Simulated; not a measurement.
# What r²SCAN and HSE06 cost for Si18N25

The system is a supercell of composition Si18N25 with a charge of +1 per cell. A run at the HSE06 level (43 atoms, 1×1×1 shifted k mesh) finished in 35 s, on one NVIDIA H100 GPU and 4 threads of an AMD EPYC 7R13 (Zen 3).

Cell: 43 atoms, edges of 7.625, 7.625 and 8.731 Å, angles of 90°, 90° and 120°, 10.22 Å³ per atom. Single points with forces, populations and analysis of states, run with an electronic-structure code. Settings: a 1×1×1 shifted k mesh; spin-polarised; symmetry off. Each run used one NVIDIA H100 GPU and 4 threads of an AMD EPYC 7R13 (Zen 3).
- r²SCAN (plane waves to 500 eV with PAW): 13 s; gap 2.20 eV, largest force 0.218 eV/Å, net moment 2.00 μB
- HSE06 (plane waves to 420 eV with PAW): 35 s; gap 3.25 eV, largest force 0.324 eV/Å, net moment 2.00 μB

No ratio is drawn from the two times, since the runs differ in settings.

The HSE06 run was launched with `dft run in.yaml --threads 4 --pin off --max-ram 61750MiB --runs-dir r --events-out ev --progress --plain --backend cuda --devices 0, --max-vram 37GiB`.

Times are wall-clock times, each measured once on a host shared with other jobs, which makes it rough. Other jobs may have used the GPU too. The program was a development build of December 2026, and later builds may differ in speed. With spin, its times can include a search for a lower state. Gaps lie between the cell's highest filled and lowest empty level on the k mesh. The 1×1×1 mesh is coarse, and a denser one would cost more. Results belong to these settings; their convergence is not shown here.
